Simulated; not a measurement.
# What PBE and CCSD(T) cost for C2H6BBr

C2H6BBr has 10 atoms, and is taken here as neutral and with spin multiplicity 1. A run at the CCSD(T)/def2-TZVPP level (225 basis functions) took 1.8 min, on 4 threads of an Arm Neoverse V1. Every run below took under five minutes.

Neighbour distances include: C–Br 1.98 Å, B–Br 2.47 Å, B–C 1.56 Å, C–H 1.09 to 1.10 Å. Single points, run with an electronic-structure code. Each one ran with 4 threads of an Arm Neoverse V1.

| Method | Basis | Energy (hartree) | Correlation energy (hartree) | HOMO–LUMO gap (eV) | Dipole (D) | Wall time | Notes |
| --- | --- | --- | --- | --- | --- | --- | --- |
| PBE-D4 | def2-TZVPP (225 functions) | −2678.32472 | – | 5.01 | 1.27 | 2.2 s | also forces |
| r²SCAN-D4 | def2-TZVPP (225 functions) | −2678.78309 | – | 5.58 | 1.40 | 4.2 s | also forces |
| PBE0-D4 | def2-TZVPP (225 functions) | −2678.43696 | – | 7.24 | – | 2.6 s |  |
| ωB97M-V | def2-TZVPP (225 functions) | −2678.65673 | – | 11.37 | 1.41 | 10 s | also forces |
| ωB97X-V | def2-TZVPP (225 functions) | −2678.60220 | – | 11.73 | – | 7.0 s |  |
| B2PLYP | def2-TZVPP (225 functions) | −2678.37675 | – | – | – | 4.6 s | 12 frozen orbitals |
| MP2 | def2-QZVPP (440 functions) | −2677.50039 | −1.07912 | – | – | 19 s | 12 frozen orbitals |
| CCSD(T) | def2-TZVPP (225 functions) | −2677.16852 | −0.80149 | – | – | 1.8 min | 12 frozen orbitals |

On like hardware and at like settings, r²SCAN-D4/def2-TZVPP took about 1.9 times as long as PBE-D4/def2-TZVPP, and ωB97M-V/def2-TZVPP about 4.5 times. No ratio to PBE-D4/def2-TZVPP is drawn for the other higher levels, since the runs differ in settings.

The CCSD(T)/def2-TZVPP run was launched with `dft run in.yaml --threads 4 --pin off --events-out ev --progress --plain --max-ram 10444MiB`.

Times are wall-clock times, each measured once on a host shared with other jobs, which makes it rough. The program was a development build of December 2026, and later builds may differ in speed. Unless noted, its times include a search for a lower state from other starts. Results belong to these settings; their convergence is not shown here.
